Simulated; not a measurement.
# BaFeS3 at 2 levels of theory: results, times and hardware

The system is a crystal of composition BaFeS3. A run at the r²SCAN level (5 atoms, 8×8×8 k mesh) needed 15 s, on 1 thread of an Arm Neoverse V2.

Cell: 5 atoms, space group Pm-3m, edges of 4.718 Å, angles of 90°, 21.01 Å³ per atom. Single points with forces and stress, run with an electronic-structure code. Settings: an 8×8×8 k mesh; no spin polarisation. Each run used 1 thread of an Arm Neoverse V2.
- PBE (plane waves to 420 eV with PAW; also fields on a grid): 6.0 s; no gap, pressure −2.9 GPa
- r²SCAN (plane waves to 500 eV with PAW): 15 s; no gap, pressure −3.4 GPa

No cost ratio is given, since the runs differ in settings.

The r²SCAN run was launched with `dft run input.yaml --threads 1 --pin off --max-ram 2560MiB --backend cpu --events-out ev --progress --plain --runs-dir out`.

Each time is the wall time of a single run on a shared host, where other jobs can slow it. The program was a development build of December 2026, and later builds may differ in speed. The results hold for the settings shown, and need not be converged.
